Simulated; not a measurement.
# SnNH3F at 3 levels of theory: results, times and hardware

SnNH3F (SMILES [NH3+][Sn][F]) has 6 atoms, and is taken here with a charge of +1 and with spin multiplicity 1. A run at the CCSD(T)/def2-TZVPP level (154 basis functions) needed 24 s, on 1 thread of an Intel Xeon 6975P-C (Granite Rapids).

Neighbour distances: Sn–F 1.93 Å, Sn–N 2.37 Å, N–H 1.03 Å. Single points, run with an electronic-structure code. Settings: core potential. Each run used 1 thread of an Intel Xeon 6975P-C (Granite Rapids).
- PBE0 (def2-TZVPD, 160 functions; also forces): 3.3 s; energy −370.43941 hartree, HOMO–LUMO gap 6.05 eV
- CCSD(T) (def2-TZVPP, 154 functions; 6 frozen orbitals): 24 s; energy −369.69541 hartree, correlation energy −0.79639 hartree

No cost ratio is given, since the runs differ in settings.

Another geometry was used too. Neighbour distances: Sn–F 2.02 Å, Sn–N 2.44 Å, N–H 1.03 Å. Single point, computed with an electronic-structure code. Settings: def2-SVP (69 functions); no search from other starts; core potential. r²SCAN-D4 took 0.86 s on 1 thread of an Intel Xeon 6975P-C (Granite Rapids). Result: energy −370.39166 hartree, HOMO–LUMO gap 4.31 eV.

The CCSD(T)/def2-TZVPP run was launched with `dft run input.yaml --threads 1 --pin off --max-ram 2610MiB --events-out events.jsonl --progress --plain --runs-dir runs`.

Each time is the wall time of a single run on a shared host, where other jobs can slow it. The program was a development build of December 2026, and later builds may differ in speed. Unless noted, its times include a search for a lower state from other starts. Results belong to these settings; their convergence is not shown here.
